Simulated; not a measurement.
# The cost of calculations on ScAl2As3

The system is a crystal of composition ScAl2As3. A run at the r²SCAN level (12 atoms, 4×4×4 k mesh) needed 36 s, on 1 thread of an Intel Xeon 6975P-C (Granite Rapids). Every run below took under five minutes.

Cell: 12 atoms, space group Cmc2_1, edges of 7.269, 7.269 and 6.573 Å, angles of 90°, 90° and 60.2°, 25.10 Å³ per atom. Single points with forces and stress, run with an electronic-structure code. Settings: a 4×4×4 k mesh; no spin polarisation. Each run used 1 thread of an Intel Xeon 6975P-C (Granite Rapids).

| Method | Basis | Gap (eV) | Pressure (GPa) | Largest force (eV/Å) | Wall time | Notes |
| --- | --- | --- | --- | --- | --- | --- |
| PBE | PAW, 420 eV | 1.51 | 0.0 | 0.003 | 2.8 min | also bands on a path, DOS, populations and fields on a grid |
| r²SCAN | PAW, 500 eV | 1.82 | −1.4 | 0.074 | 36 s |  |

No ratio is drawn from the two times, since the runs differ in settings.

The r²SCAN run was launched with `dft run input.yaml --threads 1 --pin off --max-ram 2560MiB --backend cpu --events-out ev --progress --plain --runs-dir out`.

Each time is the wall time of a single run on a host shared with other jobs, which makes it rough. The program was a development build of December 2026, and later builds may differ in speed. Gaps are read on the k mesh, which can miss the band edges. Results belong to these settings; their convergence is not shown here.
